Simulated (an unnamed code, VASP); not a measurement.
# TiCo: PBE and r²SCAN

The system is a crystal of composition TiCo. A relaxation of cell and atoms at the r²SCAN level (2 atoms, 6×6×6 k mesh) took 76 s in the unnamed code, on 1 thread of an Arm Neoverse V2.

Starting cell: 2 atoms, space group F-43m, edges of 3.415 Å, angles of 60°, 14.08 Å³ per atom. Relaxation of cell and atoms, computed with the unnamed code. Further output: populations. Settings: plane waves to 500 eV with PAW; a 6×6×6 k mesh; spin-polarised. r²SCAN took 76 s on 1 thread of an Arm Neoverse V2. Result: relaxed volume 18.21 Å³/atom, no gap, net moment 0.71 μB.

Another cell: 2 atoms, space group F-43m, edges of 3.751 Å, angles of 60°, 18.65 Å³ per atom. Single point with populations, computed with VASP 6.6.1. Settings: plane waves to 600 eV with PAW (Co, Ti_sv); an 18×18×18 k mesh; spin-polarised; PBE. Result: no gap, pressure 0.0 GPa, net moment 0.03 μB.

The r²SCAN run was launched with `dft run input.yaml --threads 1 --pin off --max-ram 3072MiB --backend cpu --events-out ev --progress --plain --runs-dir out`.

Times are wall-clock times, each measured once on a shared host, where other jobs can slow it. The times of the unnamed code are those of a development build of December 2026. Some runs may not have reached the lowest state. The results hold for the settings shown, and need not be converged.
